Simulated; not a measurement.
# What PBE and CCSD(T) cost for C4H8AlN

C4H8AlN (SMILES C=[C]([AlH2])C(C)=N) has 14 atoms, and is taken here as neutral and with spin multiplicity 1. A run at the CCSD(T)/def2-TZVPP level (309 basis functions) needed 21 min, on 4 threads of an Arm Neoverse V1.

Neighbour distances include: Al–C 1.95 Å, C–N 1.27 Å, C–C 1.34 to 1.50 Å, Al–H 1.59 Å. Single points, run with an electronic-structure code. Hardware for each run: 4 threads of an Arm Neoverse V1.

| Method | Basis | Energy (hartree) | Correlation energy (hartree) | HOMO–LUMO gap (eV) | Dipole (D) | Wall time | Notes |
| --- | --- | --- | --- | --- | --- | --- | --- |
| PBE-D4 | def2-TZVPP (309 functions) | −454.04501 | – | 3.29 | 1.74 | 6.0 s | also forces |
| r²SCAN-D4 | def2-TZVPP (309 functions) | −454.30013 | – | 3.80 | 1.79 | 9.0 s | also forces |
| PBE0-D4 | def2-TZVPP (309 functions) | −454.08839 | – | 5.62 | – | 7.0 s |  |
| ωB97M-V | def2-TZVPP (309 functions) | −454.33933 | – | 9.71 | 1.83 | 23 s | also forces |
| ωB97X-V | def2-TZVPP (309 functions) | −454.35197 | – | 10.03 | – | 14 s |  |
| B2PLYP | def2-TZVPP (309 functions) | −454.14952 | – | – | – | 22 s | 10 frozen orbitals |
| MP2 | def2-QZVPP (595 functions) | −453.54820 | −0.99523 | – | – | 68 s | 10 frozen orbitals |
| CCSD(T) | def2-TZVPP (309 functions) | −453.56457 | −1.02823 | – | – | 21 min | 10 frozen orbitals |

At the same numerical settings on the same kind of machine, r²SCAN-D4/def2-TZVPP took about 1.5 times as long as PBE-D4/def2-TZVPP, and ωB97M-V/def2-TZVPP about 3.7 times. No ratio to PBE-D4/def2-TZVPP is drawn for the other higher levels, since the runs differ in settings.

The CCSD(T)/def2-TZVPP run was launched with `dft run in.yaml --threads 4 --pin off --events-out ev --progress --plain --max-ram 10444MiB`.

Each time is the wall time of a single run on a shared host, where other jobs can slow it. The times of the program are those of a development build of December 2026. Unless noted, its times include a search for a lower state from other starts. Results belong to these settings; their convergence is not shown here.
